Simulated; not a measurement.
# MgSe2 at 11 levels of theory: results, times and hardware

MgSe2 has 3 atoms, and is taken here as neutral and with spin multiplicity 1. A run at the CCSD(T)/def2-TZVPP level (128 basis functions) took 7.5 s, on 4 threads of an Arm Neoverse V2, building on an earlier run. Every run below took under ten seconds.

Neighbour distances: Se–Se 2.58 Å, Mg–Se 2.38 Å. Single points, computed with an electronic-structure code. Settings: started from an earlier run. Each one ran with 4 threads of an Arm Neoverse V2.

| Method | Basis | Energy (hartree) | Correlation energy (hartree) | HOMO–LUMO gap (eV) | Dipole (D) | Wall time | Notes |
| --- | --- | --- | --- | --- | --- | --- | --- |
| BLYP-D4 | def2-TZVP (128 functions) | −5003.31543 | – | 0.05 | – | 1.1 s | no search from other starts |
| PBE-D4 | def2-TZVP (128 functions) | −5002.38757 | – | 0.18 | – | 1.0 s | no search from other starts |
| r²SCAN-D4 | def2-TZVP (128 functions) | −5003.17647 | – | 0.63 | 7.52 | 2.6 s | no search from other starts; also forces |
| HF | def2-TZVP (128 functions) | −4999.33135 | – | 6.05 | – | 0.80 s | no search from other starts |
| BHLYP-D4 | def2-TZVP (128 functions) | −5003.19994 | – | 3.13 | – | 1.8 s | no search from other starts |
| CAM-B3LYP-D4 | def2-TZVP (128 functions) | −5003.46517 | – | 3.66 | – | 1.8 s | no search from other starts |
| PBE0-D4 | def2-TZVP (128 functions) | −5002.55299 | – | 1.77 | – | 2.6 s |  |
| PBE-QIDH | def2-TZVP (128 functions) | −5001.87687 | – | – | – | 2.6 s | 19 frozen orbitals; no search from other starts |
| MP2 | def2-TZVP (128 functions) | −5000.05149 | −0.72013 | – | – | 1.1 s | 19 frozen orbitals; no search from other starts |
| RPA@PBE | def2-TZVP (128 functions) | −5000.36306 | −1.07733 | – | – | 2.0 s | 19 frozen orbitals; no search from other starts |
| CCSD(T) | def2-TZVPP (128 functions) | −5000.08966 | −0.75831 | – | – | 7.5 s | 19 frozen orbitals; no search from other starts |

No ratio to PBE-D4/def2-TZVP is drawn for the higher levels, because of different settings or a start from an earlier run.

The CCSD(T)/def2-TZVPP run was launched with `dft run in.yaml --threads 4 --pin off --events-out ev --progress --plain --max-ram 3916MiB`.

Each time is the wall time of a single run on a host shared with other jobs, which makes it rough. The times of the program are those of a development build of December 2026. Unless noted, its times include a search for a lower state from other starts. The results hold for the settings shown, and need not be converged.
